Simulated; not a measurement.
# How long does r²SCAN take for C2HAlB?

C2HAlB (SMILES B=C=[C-][Al]) has 5 atoms, and is taken here with a charge of −1 and with spin multiplicity 1. A run at the r²SCAN-D4/def2-SVPD level (92 basis functions) finished in 5.4 s, on 1 thread of an Intel Xeon 6975P-C (Granite Rapids).

Neighbour distances: Al–C 1.87 Å, C–C 1.31 Å, B–C 1.37 Å, B–H 1.18 Å. Single points, run with an electronic-structure code. Each run used 1 thread of an Intel Xeon 6975P-C (Granite Rapids).

| Method | Basis | Energy (hartree) | Wall time | Notes |
| --- | --- | --- | --- | --- |
| r²SCAN-D4 | def2-SVPD (92 functions) | −343.73365 | 5.4 s | no search from other starts |
| HF | STO-3G (25 functions) | −338.33189 | 0.26 s |  |

No ratio is drawn from the two times, since the runs differ in settings.

The r²SCAN-D4/def2-SVPD run was launched with `dft run input.yaml --threads 1 --pin off --max-ram 2610MiB --events-out events.jsonl --progress --plain --runs-dir runs`.

Each time is the wall time of a single run on a host shared with other jobs, which makes it rough. The times of the program are those of a development build of December 2026. Unless noted, its times include a search for a lower state from other starts. The results hold for the settings shown, and need not be converged.
